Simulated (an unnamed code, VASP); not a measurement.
# In32O49 at 3 levels of theory: results, times and hardware

The system is a supercell of composition In32O49. A run at the HSE06 level (81 atoms, 1×1×1 shifted k mesh) needed 27 s in the unnamed code, on one NVIDIA GB200 GPU and 8 threads of an Arm Neoverse V2.

Cell: 81 atoms, edges of 10.161 Å, angles of 90°, 12.95 Å³ per atom. Single points with forces, populations and analysis of states, computed with the unnamed code. Settings: a 1×1×1 shifted k mesh; no spin polarisation; symmetry off. Each one ran with one NVIDIA GB200 GPU and 8 threads of an Arm Neoverse V2.
- r²SCAN (plane waves to 500 eV with PAW): 4.3 s; gap 2.24 eV, largest force 0.119 eV/Å
- HSE06 (plane waves to 420 eV with PAW): 27 s; gap 3.34 eV, largest force 0.637 eV/Å

No cost ratio is given, since the runs differ in settings.

Another structure of this composition: 81 atoms, edges of 10.289 Å, angles of 90°, 13.45 Å³ per atom. Single point with forces and stress, run with VASP 6.6.1. Settings: plane waves to 520 eV with PAW (In_d, O); a 1×1×1 k mesh; no spin polarisation; PBE. Result: pressure 1.8 GPa, largest force 0.301 eV/Å.

The HSE06 run was launched with `dft run in.yaml --threads 8 --pin off --max-ram 118750MiB --runs-dir r --events-out ev --progress --plain --backend cuda --devices 0, --max-vram 170GiB`.

Times are wall-clock times, each measured once on a host shared with other jobs, which makes it rough. Other jobs may have used the GPU too. The times of the unnamed code are those of a development build of December 2026. Gaps lie between the cell's highest filled and lowest empty level on the k mesh. Results belong to these settings; their convergence is not shown here.
